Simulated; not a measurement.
# GaAsH3F3 at 2 levels of theory: results, times and hardware

GaAsH3F3 (SMILES F[AsH2+][GaH-]([F])[F]) has 8 atoms, and is taken here as neutral and with spin multiplicity 1. A run at the CCSD(T)/def2-SVP level (121 basis functions) took 27 s, on 2 threads of an Arm Neoverse V2. Every run below took under a minute.

Neighbour distances include: Ga–As 2.68 Å, As–F 1.73 Å, Ga–F 1.76 Å, As–H 1.52 Å. Single points, computed with an electronic-structure code. Each one ran with 2 threads of an Arm Neoverse V2.
- MP2 (def2-TZVPP, 231 functions; 21 frozen orbitals): 6.9 s; energy −4459.00082 hartree, correlation energy −1.25951 hartree
- CCSD(T) (def2-SVP, 121 functions; 21 frozen orbitals): 27 s; energy −4457.86522 hartree, correlation energy −1.04466 hartree

No ratio is drawn from the two times, since the runs differ in settings.

The CCSD(T)/def2-SVP run was launched with `dft run input.yaml --threads 2 --pin off --max-ram 5220MiB --events-out events.jsonl --progress --plain --runs-dir runs`.

Times are wall-clock times, each measured once on a shared host, where other jobs can slow it. The program was a development build of December 2026, and later builds may differ in speed. Unless noted, its times include a search for a lower state from other starts. The results hold for the settings shown, and need not be converged.
